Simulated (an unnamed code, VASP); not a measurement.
# The cost of calculations on WSe

The system is a crystal of composition WSe. A run at the HSE06 level (2 atoms, 6×6×6 k mesh) took 8.1 min in VASP, with 4 MPI ranks on an Intel Xeon Platinum 8488C (Sapphire Rapids).

Cell: 2 atoms, space group Pm-3m, edges of 3.149 Å, angles of 90°, 15.61 Å³ per atom. Single points with populations, run with VASP 6.6.1. Settings: spin-polarised.

| Method | Basis | k mesh | Gap (eV) | Pressure (GPa) | Net moment (μB) | Wall time | Hardware |
| --- | --- | --- | --- | --- | --- | --- | --- |
| PBE | PAW (Se, W_sv), 520 eV | 14×14×14 | none | 0.4 | 0.00 | 71 s | 1 MPI rank, AMD EPYC 9R45 (Zen 5) |
| r²SCAN | PAW (Se, W_sv), 550 eV | 14×14×14 | none | −2.9 | 0.00 | 2.4 min | 1 MPI rank, Intel Xeon |
| HSE06 | PAW (Se, W_sv), 400 eV | 6×6×6 | none | −8.6 | 0.11 | 8.1 min | 4 MPI ranks, Intel Xeon Platinum 8488C (Sapphire Rapids) |

No ratio to PBE is drawn for r²SCAN or HSE06, since the runs differ in hardware and settings. The times of r²SCAN and HSE06 include a first step with PBE, which took 38 s and 4.4 s.

Starting cell: 2 atoms, space group Pm-3m, edges of 3.099 Å, angles of 90°, 14.89 Å³ per atom. Relaxations of cell and atoms, computed with the unnamed code.

| Method | Basis | k mesh | Relaxed volume (Å³/atom) | Gap (eV) | Net moment (μB) | Hardware | Notes |
| --- | --- | --- | --- | --- | --- | --- | --- |
| PBEsol | PAW, 420 eV | 14×14×14 | 15.07 | none | – | 1 thread, Arm Neoverse V1 | no spin polarisation |
| r²SCAN+U | PAW, 500 eV | 6×6×6 | 17.66 | none | 2.10 | 1 thread, Intel Xeon at 2.5 GHz (Skylake/Cascade Lake) | U = 6.2 eV on W; spin-polarised; also populations |

Each step of the HSE06 run was launched with `mpirun -np 4 vasp_std > vasp.out`.

Times are wall-clock times, each measured once on a host shared with other jobs, which makes it rough. The unnamed code was a development build of December 2026. Some runs may not have reached the lowest state. Results belong to these settings; their convergence is not shown here.
